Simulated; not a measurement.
C2H4Al2 at 7 levels of theory: results, times and hardware

C2H4Al2 has 8 atoms, and is taken here with a charge of +1 and with spin multiplicity 2. A run at the MP2/def2-QZVPP level (374 basis functions) took 3.2 min, on 2 threads of an Arm Neoverse V1. Every run below took under five minutes.

Neighbour distances include: Al–Al 2.37 Å, Al–C 1.86 to 2.46 Å, C–C 1.35 Å, Al–H 1.57 to 1.58 Å. Single points, computed with an electronic-structure code. Settings: unrestricted. Each run used 2 threads of an Arm Neoverse V1.

Method     Basis                       Energy (hartree)  Correlation energy (hartree)  Wall time  Notes
PBE-D4     def2-TZVPP (202 functions)  −562.76476        –                             8.5 s
r²SCAN-D4  def2-TZVPP (202 functions)  −563.03926        –                             29 s
B3LYP-D4   def2-TZVPP (202 functions)  −563.19304        –                             17 s
PBE0-D4    def2-TZVPP (202 functions)  −562.81471        –                             16 s
ωB97M-V    def2-TZVPP (202 functions)  −563.05985        –                             69 s
B2PLYP     def2-TZVPP (202 functions)  −562.82651        –                             43 s       12 frozen orbitals
MP2        def2-TZVPP (202 functions)  −562.00873        −0.41387                      32 s       12 frozen orbitals
MP2        def2-QZVPP (374 functions)  −562.05447        −0.44223                      3.2 min    12 frozen orbitals

No ratio to PBE-D4/def2-TZVPP is drawn for the higher levels, because of different settings or searches for a lower state.

The MP2/def2-QZVPP run was launched with:
    dft run in.yaml --threads 2 --pin off --events-out ev --progress --plain --max-ram 4352MiB

Times are wall-clock times, each measured once on a host shared with other jobs, which makes it rough. The times of the program are those of a development build of December 2026. Unless noted, its times include a search for a lower state from other starts. The results hold for the settings shown, and need not be converged.
